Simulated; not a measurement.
# How long does B3LYP take for C2H2SSi?

C2H2SSi has 6 atoms, and is taken here as neutral and with spin multiplicity 1. A geometry optimisation at the B3LYP-D4/def2-mTZVP level (88 basis functions) took 51 s, on 2 threads of an Intel Xeon Platinum 8488C (Sapphire Rapids). Every run below took under a minute.

Neighbour distances at the start: C–S 1.60 Å, Si–C 1.76 to 1.80 Å, Si–H 1.44 Å, C–H 1.08 Å. Geometry optimisation, computed with an electronic-structure code. Settings: def2-mTZVP (88 functions); unrestricted. B3LYP-D4 took 51 s on 2 threads of an Intel Xeon Platinum 8488C (Sapphire Rapids). Result: energy −764.98438 hartree, dipole 1.11 D.

⟨S²⟩ of the unrestricted determinant reaches 0.57, against 0.00 for a pure spin state.

Neighbour distances at the start: C–S 1.53 Å, Si–C 1.77 to 1.83 Å, Si–H 1.42 Å, C–H 1.08 Å. Geometry optimisation, run with an electronic-structure code. Settings: def2-SVP (74 functions). PBE-D4 took 10 s on 2 threads of an Arm Neoverse V1. Result: energy −764.23415 hartree, dipole 2.01 D.

The B3LYP-D4/def2-mTZVP run was launched with `dft run input.yaml --threads 2 --pin off --max-ram 3072MiB --backend cpu --events-out ev --progress --plain --runs-dir out`.

Each time is the wall time of a single run on a shared host, where other jobs can slow it. The times of the program are those of a development build of December 2026. Unless noted, its times include a search for a lower state from other starts. The results hold for the settings shown, and need not be converged.
